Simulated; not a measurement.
# The cost of calculations on BSiNH8

BSiNH8 has 11 atoms, and is taken here as neutral and with spin multiplicity 1. A geometry optimisation at the PBE0-D4/def2-SVP level (86 basis functions) finished in 43 s, on 2 threads of an Arm Neoverse V1.

Neighbour distances at the start include: Si–N 1.75 Å, B–N 1.48 Å, Si–H 1.49 to 1.50 Å, N–H 1.02 Å. No bond of normal length joins BSiNH6 and H2, which come within 2.09 Å. Geometry optimisation, computed with an electronic-structure code. Settings: def2-SVP (86 functions). PBE0-D4 took 43 s on 2 threads of an Arm Neoverse V1. Result: energy −373.52738 hartree, dipole 1.53 D.

Neighbour distances at the start include: Si–N 1.75 Å, B–N 1.48 Å, Si–H 1.48 to 1.49 Å, N–H 1.02 Å. No bond of normal length joins BSiNH6 and H2, which come within 2.08 Å. Geometry optimisation, run with an electronic-structure code. Settings: 6-31G* (65 functions). r²SCAN-D4 took 37 s on 1 thread of an Intel Xeon 6975P-C (Granite Rapids). Result: energy −373.80363 hartree, dipole 1.52 D.

The PBE0-D4/def2-SVP run was launched with `dft run input.yaml --threads 2 --pin off --max-ram 3072MiB --backend cpu --events-out ev --progress --plain --runs-dir out`.

Times are wall-clock times, each measured once on a host shared with other jobs, which makes it rough. The program was a development build of December 2026, and later builds may differ in speed. Unless noted, its times include a search for a lower state from other starts. Results belong to these settings; their convergence is not shown here.
